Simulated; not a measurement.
# C2H10AlOP: results and run times by method

C2H10AlOP (SMILES [CH3][Al-]([CH3])([OH])[PH3+]) has 15 atoms, and is taken here as neutral and with spin multiplicity 1. A run at the CCSD(T)/def2-TZVPP level (317 basis functions) took 2.8 min, on 8 threads of an AMD EPYC 7B13 (Zen 3). Every run below took under five minutes.

Neighbour distances include: Al–P 2.62 Å, Al–O 1.73 Å, Al–C 1.96 to 1.97 Å, P–H 1.41 Å. Single points, run with an electronic-structure code. Each run used 8 threads of an AMD EPYC 7B13 (Zen 3).

| Method | Basis | Energy (hartree) | Correlation energy (hartree) | HOMO–LUMO gap (eV) | Dipole (D) | Wall time | Notes |
| --- | --- | --- | --- | --- | --- | --- | --- |
| PBE | def2-TZVPP (317 functions) | −740.88560 | – | – | – | 1.6 s |  |
| revPBE-D4 | def2-TZVPP (317 functions) | −741.24891 | – | 4.87 | – | 1.6 s |  |
| B97M-V | def2-TZVPP (317 functions) | −741.22420 | – | 5.31 | – | 7.5 s |  |
| r²SCAN-D4 | def2-TZVPP (317 functions) | −741.25214 | – | 5.38 | 3.45 | 3.8 s | also forces |
| HSE06-D4 | def2-TZVPP (317 functions) | −740.94701 | – | 6.26 | – | 2.8 s |  |
| PBE0-D4 | def2-TZVPP (317 functions) | −740.96994 | – | 7.04 | – | 5.0 s |  |
| r²SCAN0-D4 | def2-TZVPP (317 functions) | −741.22653 | – | 7.38 | – | 4.1 s |  |
| PBE-QIDH | def2-TZVPP (317 functions) | −740.76998 | – | – | – | 4.7 s | 13 frozen orbitals |
| MP2 | def2-QZVPP (611 functions) | −740.18047 | −0.92336 | – | – | 20 s | 13 frozen orbitals |
| RPA@PBE | def2-TZVPP (317 functions) | −740.64962 | −1.47877 | – | – | 4.6 s | 13 frozen orbitals |
| CCSD(T) | def2-TZVPP (317 functions) | −740.19004 | −0.95810 | – | – | 2.8 min | 13 frozen orbitals |

At the same numerical settings on the same kind of machine, PBE-QIDH/def2-TZVPP took about 3.0 times as long as PBE/def2-TZVPP, RPA@PBE/def2-TZVPP about 3.0 times and CCSD(T)/def2-TZVPP about 110 times. No ratio to PBE/def2-TZVPP is drawn for r²SCAN-D4/def2-TZVPP or MP2/def2-QZVPP, since the runs differ in settings.

The CCSD(T)/def2-TZVPP run was launched with `dft run in.yaml --threads 8 --pin off --events-out ev --progress --plain --max-ram 18278MiB`.

Times are wall-clock times, each measured once on a host shared with other jobs, which makes it rough. The program was a development build of December 2026, and later builds may differ in speed. Unless noted, its times include a search for a lower state from other starts. The results hold for the settings shown, and need not be converged.
